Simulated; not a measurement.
Timings for CHF2Ge: r²SCAN and PBE0

CHF2Ge has 5 atoms, and is taken here with a charge of +1 and with spin multiplicity 3, which need not be its ground state. A run at the PBE0/def2-TZVPD level (180 basis functions) took 8.1 s, on 1 thread of an Intel Xeon 6975P-C (Granite Rapids). Every run below took under ten seconds.

Neighbour distances: Ge–F 2.11 Å, Ge–C 2.03 Å, C–F 1.31 to 1.49 Å, C–H 1.09 Å. Single point, run with an electronic-structure code. Settings: def2-TZVPD (180 functions); unrestricted. PBE0 took 8.1 s on 1 thread of an Intel Xeon 6975P-C (Granite Rapids). Result: energy −2314.56597 hartree.

Another geometry was used too. Neighbour distances: Ge–F 1.99 Å, Ge–C 2.02 Å, C–F 1.30 to 1.58 Å, C–H 1.10 Å. Single point, computed with an electronic-structure code. Settings: def2-SVP (79 functions); unrestricted; no search from other starts. r²SCAN-D4 took 1.9 s on 1 thread of an Intel Xeon 6975P-C (Granite Rapids). Result: energy −2314.39018 hartree.

The PBE0/def2-TZVPD run was launched with:
    dft run input.yaml --threads 1 --pin off --max-ram 2610MiB --events-out events.jsonl --progress --plain --runs-dir runs

Each time is the wall time of a single run on a shared host, where other jobs can slow it. The times of the program are those of a development build of December 2026. Unless noted, its times include a search for a lower state from other starts. Results belong to these settings; their convergence is not shown here.
